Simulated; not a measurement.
# Timings for Al8N8: PBE, MP2 and more

Al8N8 has 16 atoms, and is taken here as neutral and with spin multiplicity 1. A run at the MP2/def2-TZVP level (544 basis functions) needed 19 s, on one NVIDIA H100 GPU and 2 threads of an AMD EPYC 7R13 (Zen 3), building on an earlier run. Every run below took under a minute.

Neighbour distances: Al–Al 2.58 to 2.70 Å, Al–N 1.79 to 2.06 Å. Single points, run with an electronic-structure code. Settings: no search from other starts. Each run used one NVIDIA H100 GPU and 2 threads of an AMD EPYC 7R13 (Zen 3).

| Method | Basis | Energy (hartree) | Correlation energy (hartree) | HOMO–LUMO gap (eV) | Dipole (D) | Wall time | Notes |
| --- | --- | --- | --- | --- | --- | --- | --- |
| PBE-D4 | def2-TZVP (544 functions) | −2376.41962 | – | – | – | 7.0 s | density fitting; started from an earlier run |
| r²SCAN-D4 | def2-TZVP (544 functions) | −2377.51410 | – | 0.08 | 10.69 | 10 s | density fitting; started from an earlier run; also forces |
| HF | def2-TZVP (544 functions) | −2371.15045 | – | 4.16 | – | 5.0 s | density fitting; started from an earlier run |
| PBE0 | def2-TZVPP (584 functions) | −2376.45874 | – | – | 13.41 | 5.5 s | density fitting; also forces |
| r²SCANh-D4 | def2-TZVP (544 functions) | −2377.44030 | – | 0.79 | – | 7.0 s | density fitting; started from an earlier run |
| ωB97X-V | def2-TZVP (544 functions) | −2377.33701 | – | 4.53 | – | 13 s | density fitting; started from an earlier run |
| MP2 | def2-TZVP (544 functions) | −2373.49638 | −2.34551 | – | – | 19 s | 48 frozen orbitals; started from an earlier run |

No ratio to PBE-D4/def2-TZVP is drawn for the higher levels, because of different settings or a start from an earlier run. A busy host probably lengthened the run of HF/def2-TZVP.

Another geometry was used too. Neighbour distances: Al–Al 2.38 to 2.84 Å, Al–N 1.74 to 2.05 Å. The geometry need not be a minimum. Single point, computed with an electronic-structure code. Settings: def2-mTZVPP (368 functions); no search from other starts. PBE-QIDH (48 frozen orbitals) took 9.0 s on one NVIDIA H100 GPU and 2 threads of an AMD EPYC 7R13 (Zen 3). Result: energy −2375.47503 hartree.

The MP2/def2-TZVP run was launched with `dft run in.yaml --threads 2 --pin off --events-out ev --progress --plain --max-ram 22528MiB --backend cuda --devices 0, --max-vram 18GiB`.

Each time is the wall time of a single run on a host shared with other jobs, which makes it rough. Other jobs may have used the GPU too. The times of the program are those of a development build of December 2026. The results hold for the settings shown, and need not be converged.
